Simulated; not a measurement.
# H3SF: results and run times by method

H3SF (SMILES F.S) has 5 atoms, and is taken here as neutral and with spin multiplicity 1. A run at the CCSD(T)/def2-TZVPPD level (142 basis functions) needed 3.9 s, on 2 threads of an Intel Xeon 6975P-C (Granite Rapids). Every run below took under ten seconds.

Neighbour distances: S–H 1.34 Å, F–H 0.94 Å. No bond of normal length joins HF and H2S, which come within 2.22 Å. Single points, computed with an electronic-structure code. Each run used 2 threads of an Intel Xeon 6975P-C (Granite Rapids).

| Method | Basis | Energy (hartree) | Correlation energy (hartree) | Wall time | Notes |
| --- | --- | --- | --- | --- | --- |
| BLYP-D4 | def2-TZVPPD (142 functions) | −499.89694 | – | 0.65 s |  |
| PBE-D4 | def2-TZVPPD (142 functions) | −499.63743 | – | 0.90 s |  |
| B97M-V | def2-TZVPPD (142 functions) | −499.76436 | – | 1.9 s |  |
| r²SCAN-D4 | def2-TZVPPD (142 functions) | −499.83375 | – | 1.7 s |  |
| B3LYP-D4 | def2-TZVPPD (142 functions) | −499.93363 | – | 1.2 s |  |
| HSE06-D4 | def2-TZVPPD (142 functions) | −499.65827 | – | 0.75 s |  |
| ωB97M-V | def2-TZVPPD (142 functions) | −499.84696 | – | 2.2 s |  |
| B2PLYP | def2-TZVPPD (142 functions) | −499.72500 | – | 1.2 s | 6 frozen orbitals |
| MP2 | def2-QZVPPD (244 functions) | −499.30302 | −0.50954 | 2.5 s | 6 frozen orbitals |
| CCSD(T) | def2-TZVPPD (142 functions) | −499.28962 | −0.51112 | 3.9 s | 6 frozen orbitals |

On like hardware and at like settings, ωB97M-V/def2-TZVPPD took about 1.1 times as long as B97M-V/def2-TZVPPD, B2PLYP/def2-TZVPPD about 0.63 times and CCSD(T)/def2-TZVPPD about 2.1 times. A ratio under one can come from fewer iterations or a quieter host. No ratio to B97M-V/def2-TZVPPD is drawn for HSE06-D4/def2-TZVPPD or MP2/def2-QZVPPD, because of different settings or a very short run.

The CCSD(T)/def2-TZVPPD run was launched with `dft run in.yaml --threads 2 --pin off --events-out ev --progress --plain --max-ram 5222MiB`.

Times are wall-clock times, each measured once on a host shared with other jobs, which makes it rough. The program was a development build of December 2026, and later builds may differ in speed. Unless noted, its times include a search for a lower state from other starts. Results belong to these settings; their convergence is not shown here.
